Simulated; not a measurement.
# C2H3BO: results and run times by method

C2H3BO has 7 atoms, and is taken here as neutral and with spin multiplicity 1. A run at the CCSD(T)/def2-TZVPP level (166 basis functions) took 51 s, on 2 threads of an Arm Neoverse N1. Every run below took under a minute.

Neighbour distances include: C–O 1.34 Å, C–C 1.34 Å, B–C 1.52 Å, O–H 0.96 Å. Single points, computed with an electronic-structure code. Settings: def2-TZVPP (166 functions). Each one ran with 2 threads of an Arm Neoverse N1.
- PBE-D4: 2.4 s; energy −177.79139 hartree
- r²SCAN-D4: 4.6 s; energy −177.90665 hartree
- B3LYP-D4: 3.3 s; energy −178.02808 hartree
- PBE0-D4: 2.9 s; energy −177.80047 hartree, HOMO–LUMO gap 3.70 eV
- ωB97M-V: 11 s; energy −177.94867 hartree
- CCSD(T) (4 frozen orbitals): 51 s; energy −177.64535 hartree, correlation energy −0.67925 hartree

At the same numerical settings on the same kind of machine, r²SCAN-D4 took about 1.9 times as long as PBE-D4, ωB97M-V about 4.4 times and CCSD(T) about 21 times.

The CCSD(T) run was launched with `dft run in.yaml --threads 2 --pin off --events-out ev --progress --plain --max-ram 4352MiB`.

Each time is the wall time of a single run on a host shared with other jobs, which makes it rough. The program was a development build of December 2026, and later builds may differ in speed. Unless noted, its times include a search for a lower state from other starts. Results belong to these settings; their convergence is not shown here.
